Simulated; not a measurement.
# Li63TiO32 at 2 levels of theory: results, times and hardware

The system is a supercell of composition Li63TiO32 with a charge of +3 per cell. A run at the HSE06 level (96 atoms, 1×1×1 shifted k mesh) needed 3.7 min, on 7 threads of an Arm Neoverse V2. Every run below took under five minutes.

Cell: 96 atoms, edges of 9.160 Å, angles of 90°, 8.01 Å³ per atom. Single point with forces, populations and analysis of states, run with an electronic-structure code. Settings: plane waves to 420 eV with PAW; a 1×1×1 shifted k mesh; no spin polarisation; symmetry off. HSE06 took 3.7 min on 7 threads of an Arm Neoverse V2. Result: gap 4.82 eV, largest force 0.316 eV/Å.

Starting cell: 96 atoms, edges of 9.160 Å, angles of 90°, 8.01 Å³ per atom. Its atoms' positions may differ from those above. Relaxation of the atoms, run with an electronic-structure code. Further output: populations. Settings: plane waves to 420 eV with PAW; a 1×1×1 shifted k mesh; no spin polarisation; symmetry off. PBEsol took 42 s on 7 threads of an Arm Neoverse V2. Result: gap 3.14 eV.

The HSE06 run was launched with `dft run in.yaml --threads 7 --pin off --max-ram 13300MiB --runs-dir r --events-out ev --progress --plain`.

Each time is the wall time of a single run on a shared host, where other jobs can slow it. The program was a development build of December 2026, and later builds may differ in speed. Gaps lie between the cell's highest filled and lowest empty level on the k mesh. Results belong to these settings; their convergence is not shown here.
